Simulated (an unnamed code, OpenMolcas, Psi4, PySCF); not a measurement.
# What PBE and CCSD(T) cost for SiH3

SiH3 has 4 atoms, and is taken here with a charge of +2 and with spin multiplicity 2. A run at the CCSD(T)/aug-cc-pVTZ level (119 basis functions) needed 26 s in the unnamed code, on 1 thread of an Arm Neoverse V1.

Neighbour distances: Si–H 1.47 Å. Single points, computed with the unnamed code. Settings: unrestricted. Each run used 1 thread of an Arm Neoverse V1.

| Method | Basis | Energy (hartree) | Correlation energy (hartree) | Wall time | Notes |
| --- | --- | --- | --- | --- | --- |
| BLYP | aug-cc-pVTZ (119 functions) | −290.18508 | – | 21 s |  |
| PBE | aug-cc-pVTZ (119 functions) | −290.02401 | – | 20 s |  |
| r²SCAN | aug-cc-pVTZ (119 functions) | −290.14802 | – | 40 s |  |
| HF | aug-cc-pVTZ (119 functions) | −289.62433 | – | 11 s |  |
| B3LYP | aug-cc-pVTZ (119 functions) | −290.20335 | – | 29 s |  |
| PBE0 | aug-cc-pVTZ (119 functions) | −290.05047 | – | 23 s |  |
| ωB97M-V | aug-cc-pVTZ (119 functions) | −290.14318 | – | 1.9 min |  |
| PBE-QIDH | aug-cc-pVTZ (119 functions) | −289.95907 | – | 30 s | 5 frozen orbitals |
| MP2 | aug-cc-pVTZ (119 functions) | −289.69804 | −0.07370 | 9.6 s | 5 frozen orbitals |
| RPA@PBE0 | aug-cc-pVTZ (119 functions) | −289.79535 | −0.18258 | 26 s | 5 frozen orbitals |
| CCSD(T) | aug-cc-pVTZ (119 functions) | −289.72442 | −0.10009 | 26 s | 5 frozen orbitals |
| CCSDT | 3-21G (19 functions) | −288.11406 | −0.05734 | 1.1 s | 5 frozen orbitals |
| CCSDT(Q) | 3-21G (19 functions) | −288.11407 | −0.05735 | 1.4 s | 5 frozen orbitals |
| CCSDTQ | 3-21G (19 functions) | −288.11407 | −0.05736 | 7.2 s | 5 frozen orbitals |
| full CI | 3-21G (19 functions) | −288.11406 | – | 0.68 s | 5 frozen orbitals |

No ratio to PBE/aug-cc-pVTZ is drawn for the higher levels, because of different settings or searches for a lower state. MP2/aug-cc-pVTZ gives 74 % of the correlation energy of CCSD(T)/aug-cc-pVTZ.

The geometry is the same as above. Single points, run with Psi4 1.11. Settings: aug-cc-pVTZ (119 functions); unrestricted.

| Method | Energy (hartree) | Correlation energy (hartree) | Hardware | Notes |
| --- | --- | --- | --- | --- |
| PBE | −290.02197 | – | 1 thread, Intel Xeon 6975P-C (Granite Rapids) | also forces |
| r²SCAN | −290.14800 | – | 1 thread, AMD EPYC 7R43 (Zen 3) | also forces |
| HF | −289.62363 | – | 1 thread, Intel Xeon 6975P-C (Granite Rapids) | also forces |
| HSE06 | −290.06652 | – | 1 thread, Intel Xeon Platinum 8259CL (Cascade Lake) | also forces |
| B2PLYP | −290.05523 | – | 1 thread, Intel Xeon 6975P-C (Granite Rapids) | 5 frozen orbitals; density fitting for correlation |
| MP2 | −289.69909 | −0.07546 | 1 thread, Intel Xeon 6975P-C (Granite Rapids) | 5 frozen orbitals |
| MP3 | −289.71460 | −0.09096 | 1 thread, Intel Xeon 6975P-C (Granite Rapids) | 5 frozen orbitals |
| CCSD(T) | −289.72431 | −0.10067 | 1 thread, Intel Xeon 6975P-C (Granite Rapids) | 5 frozen orbitals |

MP2 gives 75 % of the correlation energy of CCSD(T).

The geometry is the same as above. Single points, run with OpenMolcas 26.06.

| Method | Basis | Energy (hartree) | Hardware | Notes |
| --- | --- | --- | --- | --- |
| PBE | aug-cc-pVTZ (119 functions) | −290.02401 | 1 thread, AMD EPYC 9R45 (Zen 5) | unrestricted |
| r²SCAN | aug-cc-pVTZ (119 functions) | −290.14802 | 1 thread, AMD EPYC 9R45 (Zen 5) | unrestricted |
| HF | aug-cc-pVTZ (119 functions) | −289.62363 | 1 thread, AMD EPYC 9R45 (Zen 5) | unrestricted |
| PBE0 | aug-cc-pVTZ (119 functions) | −290.05047 | 1 thread, AMD EPYC 9R45 (Zen 5) | unrestricted |
| CCSD(T) | 6-31G (19 functions) | −289.60117 | 1 thread, Arm Neoverse V1 | 5 frozen orbitals; restricted open-shell |

The geometry is the same as above. Single points, run with PySCF 2.14.0. Settings: 6-31G* (24 functions); unrestricted. Hardware for each run: 1 thread of an Arm Neoverse V1.

| Method | Energy (hartree) | Correlation energy (hartree) | Notes |
| --- | --- | --- | --- |
| r²SCAN | −290.11042 | – |  |
| B3LYP | −290.16567 | – |  |
| B2PLYP | −290.00967 | – | 5 frozen orbitals |
| MP2 | −289.63450 | −0.04945 | 5 frozen orbitals |
| CISD | −289.65396 | −0.06890 | 5 frozen orbitals |
| CCSD(T) | −289.65675 | −0.07169 | 5 frozen orbitals |
| CCSDT | −289.65734 | −0.07228 | 5 frozen orbitals |

CCSDT lies 0.59 millihartree below CCSD(T).

The CCSD(T)/aug-cc-pVTZ (unnamed code) run was launched with `dft run job.yaml --threads 1 --pin off --max-ram 3480MiB --events-out events.jsonl --progress --plain --runs-dir runs`.

Each time is the wall time of a single run on a shared host, where other jobs can slow it. The unnamed code was a development build of December 2026, and later builds may differ in speed. Unless noted, its times include a search for a lower state from other starts. The results hold for the settings shown, and need not be converged.
